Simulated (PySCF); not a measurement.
# What BHandHLYP and PBE0 cost for C7H6N2O

C7H6N2O (SMILES C#Cc1nnccc1OC) has 16 atoms, and is taken here as neutral and with spin multiplicity 1. An NMR calculation at the PBE0/pcSseg-1 level (200 basis functions) took 34 s in PySCF, on 1 thread of an Arm Neoverse V2.

Neighbour distances include: N–N 1.30 Å, C–O 1.34 to 1.41 Å, C–N 1.32 Å, C–C 1.20 to 1.42 Å. NMR calculations, computed with PySCF 2.14.0 (with in-house routines). Settings: pcSseg-1 (200 functions); density fitting. Each one ran with 1 thread of an Arm Neoverse V2.

| Method | Mean C shielding (ppm) | Mean H shielding (ppm) | HOMO–LUMO gap (eV) | Wall time | Notes |
| --- | --- | --- | --- | --- | --- |
| BHandHLYP | 70.3 | 26.71 | 7.58 | 26 s |  |
| PBE0 | 72.1 | 26.55 | 5.11 | 34 s | also field gradients and fields on a grid |

No ratio is drawn from the two times, since the runs differ in settings.

Each time is the wall time of a single run on a shared host, where other jobs can slow it. The results hold for the settings shown, and need not be converged.
